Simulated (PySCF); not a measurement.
# The cost of calculations on C6H5O2

C6H5O2 (SMILES O=C([O-])C#CC1CC1) has 13 atoms, and is taken here with a charge of −1 and with spin multiplicity 1. A TDDFT calculation at the PBE0/def2-SVPD level (206 basis functions) took 25 s in PySCF, on 1 thread of an Intel Xeon 6975P-C (Granite Rapids).

Neighbour distances: C–O 1.24 Å, C–C 1.21 to 1.52 Å, C–H 1.08 to 1.09 Å. TDDFT calculations with polarisability, computed with PySCF 2.14.0 (with in-house routines). Settings: density fitting. Hardware for each run: 1 thread of an Intel Xeon 6975P-C (Granite Rapids).

| Method | Basis | Lowest singlet excitation (eV) | HOMO–LUMO gap (eV) | Wall time | Notes |
| --- | --- | --- | --- | --- | --- |
| PBE0 | def2-SVPD (206 functions) | 4.60 | 5.23 | 25 s | 6 singlets and 2 triplets; also fields on a grid |
| ωB97X-D | Sadlej pVTZ (237 functions) | 4.55 | 6.58 | 29 s | 1 singlet and 5 triplets; Tamm–Dancoff |

No cost ratio is given, since the runs differ in settings.

Each time is the wall time of a single run on a shared host, where other jobs can slow it. Results belong to these settings; their convergence is not shown here.
